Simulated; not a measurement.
# CrNF3: results and run times by method

CrNF3 has 5 atoms, and is taken here with a charge of −1 and with spin multiplicity 2. A run at the PBE0-D4/def2-TZVPD level (205 basis functions) took 12 s, on 4 threads of an Arm Neoverse V2, building on an earlier run.

Neighbour distances: Cr–F 1.69 Å, Cr–N 1.48 Å. Single points, run with an electronic-structure code. Settings: def2-TZVPD (205 functions); unrestricted; no search from other starts; started from an earlier run. Each run used 4 threads of an Arm Neoverse V2.
- PBE-D4: 7.5 s; energy −1398.54935 hartree
- r²SCAN-D4: 20 s; energy −1398.92874 hartree
- PBE0-D4: 12 s; energy −1398.50313 hartree

No ratio to PBE-D4 is drawn for r²SCAN-D4 or PBE0-D4, because of a start from an earlier run. The highest filled level lies above zero in at least one run, where the extra charge is then held only by the finite basis.

The PBE0-D4 run was launched with `dft run in.yaml --threads 4 --pin off --events-out ev --progress --plain --max-ram 3916MiB`.

Times are wall-clock times, each measured once on a host shared with other jobs, which makes it rough. The times of the program are those of a development build of December 2026. The results hold for the settings shown, and need not be converged.
